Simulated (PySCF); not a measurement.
# What LC-ωPBE and PBE0 cost for C5H6F3NO

C5H6F3NO (SMILES FC(F)(F)OC1C=NCC1) has 16 atoms, and is taken here as neutral and with spin multiplicity 1. An NMR calculation at the PBE0/pcSseg-1 level (200 basis functions) took 35 s in PySCF, on 1 thread of an Arm Neoverse V1. Every run below took under a minute.

Neighbour distances include: C–F 1.33 to 1.35 Å, C–O 1.31 to 1.44 Å, C–N 1.25 to 1.44 Å, C–C 1.52 to 1.55 Å. NMR calculations, computed with PySCF 2.14.0 (with in-house routines). Settings: pcSseg-1 (200 functions); density fitting. Hardware for each run: 1 thread of an Arm Neoverse V1.

| Method | Mean C shielding (ppm) | Mean H shielding (ppm) | HOMO–LUMO gap (eV) | Wall time | Notes |
| --- | --- | --- | --- | --- | --- |
| LC-ωPBE | 92.8 | 27.36 | 12.70 | 38 s | continuum solvent, chloroform |
| PBE0 | 89.9 | 27.35 | 7.33 | 35 s | also field gradients |

No cost ratio is given, since the runs differ in settings.

Each time is the wall time of a single run on a shared host, where other jobs can slow it. The results hold for the settings shown, and need not be converged.
